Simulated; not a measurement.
# Ni2F4: results and run times by method

Ni2F4 has 6 atoms, and is taken here as neutral and with spin multiplicity 1. A run at the MP2/def2-TZVP level (214 basis functions) finished in 48 s, on 4 threads of an Arm Neoverse V1, building on an earlier run. Every run below took under five minutes.

Neighbour distances: Ni–Ni 2.21 Å, Ni–F 1.71 to 1.72 Å. Single points, computed with an electronic-structure code. Settings: no search from other starts. Each run used 4 threads of an Arm Neoverse V1.

| Method | Basis | Energy (hartree) | Correlation energy (hartree) | HOMO–LUMO gap (eV) | Dipole (D) | Wall time | Notes |
| --- | --- | --- | --- | --- | --- | --- | --- |
| PBE-D4 | def2-TZVP (214 functions) | −3415.44099 | – | – | 0.17 | 5.5 s | started from an earlier run; also forces |
| r²SCAN-D4 | def2-TZVP (214 functions) | −3416.06828 | – | 0.04 | – | 12 s | started from an earlier run |
| HF | STO-3G (56 functions) | −3372.02489 | – | 8.61 | – | 1.2 s |  |
| BHLYP-D4 | def2-TZVP (214 functions) | −3415.93545 | – | 6.94 | – | 18 s | started from an earlier run |
| PBE0-D4 | def2-TZVP (214 functions) | −3415.33655 | – | 2.93 | – | 19 s | started from an earlier run |
| ωB97M-V | def2-TZVP (214 functions) | −3415.93745 | – | 8.01 | – | 60 s | started from an earlier run |
| B2PLYP | def2-TZVP (214 functions) | −3415.53844 | – | – | – | 12 s | 14 frozen orbitals; started from an earlier run |
| MP2 | def2-TZVP (214 functions) | −3413.74057 | −2.15527 | – | – | 48 s | 14 frozen orbitals; started from an earlier run |

No ratio to PBE-D4/def2-TZVP is drawn for the higher levels, since the runs differ in settings.

The MP2/def2-TZVP run was launched with `dft run in.yaml --threads 4 --pin off --events-out ev --progress --plain --max-ram 4787MiB`.

Times are wall-clock times, each measured once on a shared host, where other jobs can slow it. The times of the program are those of a development build of December 2026. Results belong to these settings; their convergence is not shown here.
